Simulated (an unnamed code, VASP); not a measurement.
# LiPdCl3: results and run times by method

The system is a crystal of composition LiPdCl3. A relaxation of cell and atoms at the r²SCAN+rVV10 level (5 atoms, 6×6×6 k mesh) finished in 27 min in VASP, with 1 MPI rank on an Intel Xeon Platinum 8481C (Sapphire Rapids).

Starting cell: 5 atoms, space group Pm-3m, edges of 4.820 Å, angles of 90°, 22.39 Å³ per atom. Relaxation of cell and atoms, computed with VASP 6.6.1. Settings: plane waves to 830 eV with PAW (Cl, Li_sv, Pd); a 6×6×6 k mesh; no spin polarisation. r²SCAN+rVV10 took 27 min with 1 MPI rank on an Intel Xeon Platinum 8481C (Sapphire Rapids). Result: relaxed volume 22.76 Å³/atom, no gap.

The time of r²SCAN+rVV10 includes a first relaxation with PBE, which took 2.0 min.

Another cell: 5 atoms, space group Pm-3m, edges of 4.899 Å, angles of 90°, 23.52 Å³ per atom. Single point with forces, stress, bands on a path, DOS, Bader charges, populations and fields on a grid, computed with the unnamed code. Settings: plane waves to 420 eV with PAW; an 8×8×8 k mesh; no spin polarisation; PBEsol. Result: no gap, pressure −2.6 GPa.

Each step of the r²SCAN+rVV10 run was launched with `mpirun -np 1 vasp_std > vasp.out`.

Each time is the wall time of a single run on a host shared with other jobs, which makes it rough. The unnamed code was a development build of December 2026. The results hold for the settings shown, and need not be converged.
